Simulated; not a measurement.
# Si2NH4ICl at 3 levels of theory: results, times and hardware

Si2NH4ICl (SMILES [SiH3]N[Si](Cl)I) has 9 atoms, and is taken here as neutral and with spin multiplicity 2. A run at the CCSD(T)/def2-SVP level (114 basis functions) took 97 s, on 2 threads of an Intel Xeon at 2.5 GHz (Skylake/Cascade Lake). Every run below took under five minutes.

Neighbour distances include: Si–I 2.48 Å, Si–Cl 2.08 Å, Si–N 1.72 to 1.77 Å, Si–H 1.49 Å. Single points, run with an electronic-structure code. Settings: unrestricted; core potential. Each run used 2 threads of an Intel Xeon at 2.5 GHz (Skylake/Cascade Lake).

| Method | Basis | Energy (hartree) | Correlation energy (hartree) | Wall time | Notes |
| --- | --- | --- | --- | --- | --- |
| MP2 | def2-TZVPP (263 functions) | −1392.09753 | −1.11514 | 33 s | 20 frozen orbitals |
| CCSD(T) | def2-SVP (114 functions) | −1391.19695 | −0.66202 | 97 s | 20 frozen orbitals |

No cost ratio is given, since the runs differ in settings.

Another geometry was used too. Neighbour distances include: Si–I 2.49 Å, Si–Cl 2.02 Å, Si–N 1.72 to 1.75 Å, Si–H 1.46 Å. Single point, computed with an electronic-structure code. Settings: def2-SVP (114 functions); unrestricted; no search from other starts; core potential. r²SCAN-D4 took 13 s on 2 threads of an Intel Xeon at 2.5 GHz (Skylake/Cascade Lake). Result: energy −1393.77605 hartree.

The CCSD(T)/def2-SVP run was launched with `dft run input.yaml --threads 2 --pin off --max-ram 4350MiB --events-out events.jsonl --progress --plain --runs-dir runs`.

Each time is the wall time of a single run on a shared host, where other jobs can slow it. The program was a development build of December 2026, and later builds may differ in speed. Unless noted, its times include a search for a lower state from other starts. The results hold for the settings shown, and need not be converged.
